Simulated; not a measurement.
# What r²SCAN and PBE0 cost for C2HFLi

C2HFLi (SMILES C#[C][Li-][F]) has 5 atoms, and is taken here with a charge of −1 and with spin multiplicity 3, which need not be its ground state. A run at the PBE0/def2-TZVPD level (140 basis functions) finished in 69 s, on 1 thread of an Arm Neoverse V1. Every run below took under five minutes.

Neighbour distances: C–C 1.24 Å, Li–F 1.67 Å, Li–C 2.04 Å, C–H 1.07 Å. Single point, computed with an electronic-structure code. Settings: def2-TZVPD (140 functions); unrestricted. PBE0 took 69 s on 1 thread of an Arm Neoverse V1. Result: energy −183.90110 hartree.

Another geometry was used too. Neighbour distances: C–C 1.21 Å, Li–F 1.63 Å, Li–C 1.96 Å, C–H 1.07 Å. Single point, computed with an electronic-structure code. Settings: def2-SVPD (83 functions); unrestricted; no search from other starts. r²SCAN-D4 took 53 s on 1 thread of an Arm Neoverse V1. Result: energy −183.80199 hartree.

The PBE0/def2-TZVPD run was launched with `dft run input.yaml --threads 1 --pin off --max-ram 2610MiB --events-out events.jsonl --progress --plain --runs-dir runs`.

Each time is the wall time of a single run on a shared host, where other jobs can slow it. The times of the program are those of a development build of December 2026. Unless noted, its times include a search for a lower state from other starts. The results hold for the settings shown, and need not be converged.
